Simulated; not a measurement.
# C4H4O2S at 3 levels of theory: results, times and hardware

C4H4O2S (SMILES Oc1ccsc1O) has 11 atoms, and is taken here as neutral and with spin multiplicity 1. A run at the CCSD(T)/def2-SVP level (122 basis functions) took 16 s, on 2 threads of an Intel Xeon Platinum 8488C (Sapphire Rapids). Every run below took under a minute.

Neighbour distances include: C–S 1.74 to 1.76 Å, C–O 1.36 to 1.37 Å, C–C 1.38 to 1.43 Å, O–H 0.98 Å. Single points, computed with an electronic-structure code. Each run used 2 threads of an Intel Xeon Platinum 8488C (Sapphire Rapids).
- MP2 (def2-TZVPP, 284 functions; 11 frozen orbitals): 9.0 s; energy −702.42937 hartree, correlation energy −1.28208 hartree
- CCSD(T) (def2-SVP, 122 functions; 11 frozen orbitals): 16 s; energy −701.74742 hartree, correlation energy −1.09825 hartree

No ratio is drawn from the two times, since the runs differ in settings.

Another geometry was used too. Neighbour distances include: C–S 1.72 to 1.74 Å, C–O 1.36 to 1.37 Å, C–C 1.35 to 1.42 Å, O–H 0.96 to 0.97 Å. Single point, run with an electronic-structure code. Settings: def2-SVP (122 functions); no search from other starts. r²SCAN-D4 took 1.6 s on 2 threads of an Intel Xeon Platinum 8488C (Sapphire Rapids). Result: energy −702.90130 hartree, HOMO–LUMO gap 4.14 eV.

The CCSD(T)/def2-SVP run was launched with `dft run input.yaml --threads 2 --pin off --max-ram 5220MiB --events-out events.jsonl --progress --plain --runs-dir runs`.

Each time is the wall time of a single run on a shared host, where other jobs can slow it. The times of the program are those of a development build of December 2026. Unless noted, its times include a search for a lower state from other starts. Results belong to these settings; their convergence is not shown here.
